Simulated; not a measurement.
# CH4BOSb at 2 levels of theory: results, times and hardware

CH4BOSb has 8 atoms, and is taken here as neutral and with spin multiplicity 3, which need not be its ground state. A run at the CAM-B3LYP-D4/def2-mTZVP level (110 basis functions) needed 35 s, on 2 threads of an Arm Neoverse V1.

Neighbour distances include: Sb–O 2.36 Å, C–Sb 2.22 Å, B–Sb 2.37 Å, B–O 1.45 Å. Single points, run with an electronic-structure code. Settings: unrestricted; core potential. Each run used 2 threads of an Arm Neoverse V1.
- PBEsol-D3(BJ) (def2-TZVPP, 199 functions): 5.0 s; energy −379.89362 hartree
- CAM-B3LYP-D4 (def2-mTZVP, 110 functions; also forces): 35 s; energy −380.78695 hartree, dipole 1.27 D

No ratio is drawn from the two times, since the runs differ in settings.

The CAM-B3LYP-D4/def2-mTZVP run was launched with `dft run in.yaml --threads 2 --pin off --events-out ev --progress --plain --max-ram 4352MiB`.

Each time is the wall time of a single run on a shared host, where other jobs can slow it. The times of the program are those of a development build of December 2026. Unless noted, its times include a search for a lower state from other starts. Results belong to these settings; their convergence is not shown here.
